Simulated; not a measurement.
# The cost of calculations on Ag32O15

The system is a supercell of composition Ag32O15 with a charge of +2 per cell. A run at the HSE06 level (47 atoms, 1×1×1 shifted k mesh) took 16 s, on one NVIDIA GB200 GPU and 8 threads of an Arm Neoverse V2. Every run below took under a minute.

Cell: 47 atoms, edges of 9.415 Å, angles of 90°, 17.76 Å³ per atom. Single point with forces, populations and analysis of states, run with an electronic-structure code. Settings: plane waves to 420 eV with PAW; a 1×1×1 shifted k mesh; no spin polarisation; symmetry off. HSE06 took 16 s on one NVIDIA GB200 GPU and 8 threads of an Arm Neoverse V2. Result: gap 0.45 eV, largest force 0.173 eV/Å.

At one k point in this cell, the results of HSE06 may be off.

Starting cell: 47 atoms, edges of 9.415 Å, angles of 90°, 17.76 Å³ per atom. Its atoms' positions may differ from those above. Relaxation of the atoms, run with an electronic-structure code. Further output: populations. Settings: plane waves to 420 eV with PAW; a 1×1×1 shifted k mesh; no spin polarisation; symmetry off. PBEsol took 4.9 s on one NVIDIA GB200 GPU and 8 threads of an Arm Neoverse V2. Result: gap 0.20 eV.

The HSE06 run was launched with `dft run in.yaml --threads 8 --pin off --max-ram 118750MiB --runs-dir r --events-out ev --progress --plain --backend cuda --devices 0, --max-vram 170GiB`.

Times are wall-clock times, each measured once on a host shared with other jobs, which makes it rough. Other jobs may have used the GPU too. The times of the program are those of a development build of December 2026. Gaps lie between the cell's highest filled and lowest empty level on the k mesh. Results belong to these settings; their convergence is not shown here.
